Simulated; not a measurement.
# What PBE and r²SCAN cost for SnSb

The system is a crystal of composition SnSb. A run at the r²SCAN level (2 atoms, 10×10×10 k mesh) finished in 14 s, on 1 thread of an AMD EPYC 9R45 (Zen 5), building on an earlier run. Every run below took under five minutes.

Starting cell: 2 atoms, space group R-3m, edges of 4.283 Å, angles of 63°, 29.61 Å³ per atom. Relaxation of cell and atoms, run with an electronic-structure code. Settings: plane waves to 420 eV with PAW; an 18×18×18 k mesh; no spin polarisation. PBE took 2.3 min on 1 thread of an Intel Xeon 6975P-C (Granite Rapids). Result: relaxed volume 29.63 Å³/atom, no gap.

Another cell: 2 atoms, space group R-3m, edges of 4.107, 4.107 and 4.382 Å, angles of 117.9°, 117.9° and 60°, 26.92 Å³ per atom. Single point with forces, stress, bands on a path, DOS, Bader charges, populations and fields on a grid, run with an electronic-structure code. Settings: plane waves to 500 eV with PAW; a 10×10×10 k mesh; no spin polarisation; started from an earlier run. r²SCAN took 14 s on 1 thread of an AMD EPYC 9R45 (Zen 5). Result: no gap, pressure 4.8 GPa.

The r²SCAN run was launched with `dft run input.yaml --threads 1 --pin off --max-ram 2560MiB --backend cpu --events-out ev --progress --plain --runs-dir out`.

Times are wall-clock times, each measured once on a host shared with other jobs, which makes it rough. The times of the program are those of a development build of December 2026. Results belong to these settings; their convergence is not shown here.
